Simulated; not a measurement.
# Tl3Cl at 2 levels of theory: results, times and hardware

The system is a crystal of composition Tl3Cl. A run at the r²SCAN level (8 atoms, 6×6×6 k mesh) finished in 52 s, on 1 thread of an Arm Neoverse V2. Every run below took under a minute.

Cell: 8 atoms, space group P6_3/mmc, edges of 6.862, 6.862 and 6.164 Å, angles of 90°, 90° and 120°, 31.42 Å³ per atom. Single points with forces and stress, run with an electronic-structure code. Settings: no spin polarisation. Each one ran with 1 thread of an Arm Neoverse V2.

| Method | Basis | k mesh | Gap (eV) | Pressure (GPa) | Largest force (eV/Å) | Wall time | Notes |
| --- | --- | --- | --- | --- | --- | --- | --- |
| PBE | PAW, 420 eV | 3×3×4 | none | −0.1 | 0.046 | 7.5 s |  |
| r²SCAN | PAW, 500 eV | 6×6×6 | none | −1.2 | 0.002 | 52 s | also populations and fields on a grid |

No cost ratio is given, since the runs differ in settings.

The r²SCAN run was launched with `dft run input.yaml --threads 1 --pin off --max-ram 2560MiB --backend cpu --events-out ev --progress --plain --runs-dir out`.

Each time is the wall time of a single run on a shared host, where other jobs can slow it. The program was a development build of December 2026, and later builds may differ in speed. The results hold for the settings shown, and need not be converged.
